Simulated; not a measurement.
# How long does CCSD(T) take for C3H5FO?

C3H5FO (SMILES FC1COC1) has 10 atoms, and is taken here as neutral and with spin multiplicity 1. A run at the CCSD(T)/def2-TZVPP level (225 basis functions) finished in 78 s, on 4 threads of an Arm Neoverse V2.

Neighbour distances: C–F 1.37 Å, C–O 1.44 Å, C–C 1.52 Å, C–H 1.09 to 1.10 Å. Single points, computed with an electronic-structure code. Hardware for each run: 4 threads of an Arm Neoverse V2.

| Method | Basis | Energy (hartree) | Correlation energy (hartree) | HOMO–LUMO gap (eV) | Dipole (D) | Wall time | Notes |
| --- | --- | --- | --- | --- | --- | --- | --- |
| PBE-D4 | def2-TZVPP (225 functions) | −292.14165 | – | 6.10 | 1.04 | 1.5 s | also forces |
| r²SCAN-D4 | def2-TZVPP (225 functions) | −292.31487 | – | 6.89 | 1.07 | 2.7 s | also forces |
| B3LYP-D4 | def2-TZVPP (225 functions) | −292.47710 | – | 8.20 | 1.11 | 2.4 s | also forces |
| PBE0-D4 | def2-TZVPP (225 functions) | −292.15436 | – | 8.76 | – | 1.6 s |  |
| ωB97X-V | def2-TZVPP (225 functions) | −292.37619 | – | 13.34 | – | 4.3 s |  |
| B2PLYP | def2-TZVPP (225 functions) | −292.25350 | – | – | – | 2.9 s | 5 frozen orbitals |
| MP2 | def2-QZVPP (435 functions) | −291.95132 | −1.05339 | – | – | 13 s | 5 frozen orbitals |
| CCSD(T) | def2-TZVPP (225 functions) | −291.92924 | −1.04433 | – | – | 78 s | 5 frozen orbitals |

With matching settings and hardware, r²SCAN-D4/def2-TZVPP took about 1.8 times as long as PBE-D4/def2-TZVPP, and B3LYP-D4/def2-TZVPP about 1.6 times. No ratio to PBE-D4/def2-TZVPP is drawn for the other higher levels, since the runs differ in settings.

The CCSD(T)/def2-TZVPP run was launched with `dft run in.yaml --threads 4 --pin off --events-out ev --progress --plain --max-ram 10444MiB`.

Each time is the wall time of a single run on a shared host, where other jobs can slow it. The program was a development build of December 2026, and later builds may differ in speed. Unless noted, its times include a search for a lower state from other starts. Results belong to these settings; their convergence is not shown here.
